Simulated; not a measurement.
# How long does r²SCAN take for InAlH2F2?

InAlH2F2 has 6 atoms, and is taken here as neutral and with spin multiplicity 1. A run at the r²SCAN-D4/def2-SVP level (82 basis functions) needed 1.7 s, on 2 threads of an Intel Xeon Platinum 8259CL (Cascade Lake). Every run below took under ten seconds.

Neighbour distances: In–Al 2.88 Å, In–F 2.45 Å, Al–F 1.65 to 1.75 Å, Al–H 1.61 Å. Single points, computed with an electronic-structure code. Hardware for each run: 2 threads of an Intel Xeon Platinum 8259CL (Cascade Lake).

| Method | Basis | Energy (hartree) | HOMO–LUMO gap (eV) | Wall time | Notes |
| --- | --- | --- | --- | --- | --- |
| r²SCAN-D4 | def2-SVP (82 functions) | −633.33941 | 4.35 | 1.7 s | no search from other starts; core potential |
| HF | STO-3G (48 functions) | −6119.15979 | – | 0.73 s |  |

No ratio is drawn from the two times, since the runs differ in settings.

The r²SCAN-D4/def2-SVP run was launched with `dft run input.yaml --threads 2 --pin off --max-ram 4350MiB --events-out events.jsonl --progress --plain --runs-dir runs`.

Each time is the wall time of a single run on a shared host, where other jobs can slow it. The program was a development build of December 2026, and later builds may differ in speed. Unless noted, its times include a search for a lower state from other starts. The results hold for the settings shown, and need not be converged.
